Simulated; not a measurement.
C2H5BN at 6 levels of theory: results, times and hardware

C2H5BN has 9 atoms, and is taken here with a charge of −1 and with spin multiplicity 1. A run at the CCSD(T)/def2-TZVPPD level (233 basis functions) took 4.4 min, on 2 threads of an Intel Xeon Platinum 8488C (Sapphire Rapids).

Neighbour distances include: C–N 1.26 Å, B–N 1.49 Å, B–C 1.45 Å, C–H 1.09 to 1.11 Å. Single points, computed with an electronic-structure code. Settings: def2-TZVPPD (233 functions). Each one ran with 2 threads of an Intel Xeon Platinum 8488C (Sapphire Rapids).

Method     Energy (hartree)  Correlation energy (hartree)  HOMO–LUMO gap (eV)  Wall time  Notes
PBE-D4     −158.66828        –                             –                   2.1 s
r²SCAN-D4  −158.77903        –                             –                   3.4 s
B3LYP-D4   −158.90299        –                             –                   3.3 s
PBE0-D4    −158.67948        –                             3.84                2.9 s
ωB97M-V    −158.80138        –                             –                   8.0 s
CCSD(T)    −158.52699        −0.72271                      –                   4.4 min    4 frozen orbitals

At the same numerical settings on the same kind of machine, r²SCAN-D4 took about 1.6 times as long as PBE-D4, ωB97M-V about 3.8 times and CCSD(T) about 120 times. The highest filled level lies above zero in at least one run, where the extra charge is then held only by the finite basis.

The CCSD(T) run was launched with:
    dft run in.yaml --threads 2 --pin off --events-out ev --progress --plain --max-ram 4352MiB

Each time is the wall time of a single run on a host shared with other jobs, which makes it rough. The times of the program are those of a development build of December 2026. Unless noted, its times include a search for a lower state from other starts. The results hold for the settings shown, and need not be converged.
